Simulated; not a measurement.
# How long does CCSD(T) take for CH5B2N?

CH5B2N has 9 atoms, and is taken here as neutral and with spin multiplicity 1. A run at the CCSD(T)/def2-TZVPP level (194 basis functions) finished in 46 s, on 2 threads of an Arm Neoverse V2.

Neighbour distances include: C–N 1.39 Å, B–N 1.60 Å, B–C 1.33 to 1.72 Å, B–B 2.01 Å. Single points, computed with an electronic-structure code. Settings: def2-TZVPP (194 functions). Hardware for each run: 2 threads of an Arm Neoverse V2.
- PBE-D4: 1.9 s; energy −145.33072 hartree
- r²SCAN-D4: 3.7 s; energy −145.43991 hartree
- B3LYP-D4: 2.5 s; energy −145.55172 hartree
- PBE0-D4: 2.5 s; energy −145.34936 hartree, HOMO–LUMO gap 6.46 eV
- ωB97M-V: 8.0 s; energy −145.46168 hartree
- CCSD(T) (4 frozen orbitals): 46 s; energy −145.19528 hartree, correlation energy −0.64952 hartree

With matching settings and hardware, r²SCAN-D4 took about 2.0 times as long as PBE-D4, ωB97M-V about 4.3 times and CCSD(T) about 25 times.

The CCSD(T) run was launched with `dft run in.yaml --threads 2 --pin off --events-out ev --progress --plain --max-ram 4352MiB`.

Times are wall-clock times, each measured once on a host shared with other jobs, which makes it rough. The times of the program are those of a development build of December 2026. Unless noted, its times include a search for a lower state from other starts. Results belong to these settings; their convergence is not shown here.
